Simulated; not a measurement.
# Bi3O: results and run times by method

The system is a crystal of composition Bi3O. A run at the r²SCAN level (4 atoms, 12×12×4 k mesh) needed 57 s, on 1 thread of an Arm Neoverse V1.

Starting cell: 4 atoms, space group C222, edges of 3.220, 3.220 and 11.221 Å, angles of 90°, 90° and 109.5°, 27.43 Å³ per atom. Relaxation of cell and atoms, run with an electronic-structure code. Settings: plane waves to 420 eV with PAW; a 6×6×2 k mesh; no spin polarisation. PBE took 2.0 min on 1 thread of an Arm Neoverse V1. Result: relaxed volume 27.31 Å³/atom, no gap.

Another cell: 4 atoms, space group P-4m2, edges of 3.271, 3.271 and 10.082 Å, angles of 90°, 26.96 Å³ per atom. Single point with forces and stress, run with an electronic-structure code. Settings: plane waves to 500 eV with PAW; a 12×12×4 k mesh; no spin polarisation. r²SCAN took 57 s on 1 thread of an Arm Neoverse V1. Result: no gap, pressure −1.7 GPa, largest force 0.223 eV/Å.

The r²SCAN run was launched with `dft run input.yaml --threads 1 --pin off --max-ram 2560MiB --backend cpu --events-out ev --progress --plain --runs-dir out`.

Each time is the wall time of a single run on a shared host, where other jobs can slow it. The times of the program are those of a development build of December 2026. The results hold for the settings shown, and need not be converged.
